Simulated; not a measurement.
# AlNH3OBr at 3 levels of theory: results, times and hardware

AlNH3OBr (SMILES [Br][AlH-]1[NH2+][O]1) has 7 atoms, and is taken here as neutral and with spin multiplicity 1. A run at the CCSD(T)/def2-TZVP level (165 basis functions) took 38 s, on 2 threads of an Intel Xeon Platinum 8375C (Ice Lake). Every run below took under a minute.

Neighbour distances include: Al–Br 2.26 Å, Al–O 1.78 Å, Al–N 1.97 Å, N–O 1.43 Å. Single points, run with an electronic-structure code. Each run used 2 threads of an Intel Xeon Platinum 8375C (Ice Lake).

| Method | Basis | Energy (hartree) | Correlation energy (hartree) | HOMO–LUMO gap (eV) | Dipole (D) | Wall time | Notes |
| --- | --- | --- | --- | --- | --- | --- | --- |
| PBE0 | def2-TZVPD (204 functions) | −2947.94206 | – | 7.63 | 3.35 | 7.2 s | also forces |
| CCSD(T) | def2-TZVP (165 functions) | −2946.36903 | −0.84461 | – | – | 38 s | 16 frozen orbitals |

No cost ratio is given, since the runs differ in settings.

Another geometry was used too. Neighbour distances include: Al–Br 2.25 Å, Al–O 1.73 Å, Al–N 1.99 Å, N–O 1.47 Å. Single point, computed with an electronic-structure code. Settings: def2-SVP (93 functions); no search from other starts. r²SCAN-D4 took 2.8 s on 2 threads of an Intel Xeon Platinum 8375C (Ice Lake). Result: energy −2947.83443 hartree, HOMO–LUMO gap 6.48 eV.

The CCSD(T)/def2-TZVP run was launched with `dft run input.yaml --threads 2 --pin off --max-ram 4350MiB --events-out events.jsonl --progress --plain --runs-dir runs`.

Each time is the wall time of a single run on a host shared with other jobs, which makes it rough. The times of the program are those of a development build of December 2026. Unless noted, its times include a search for a lower state from other starts. Results belong to these settings; their convergence is not shown here.
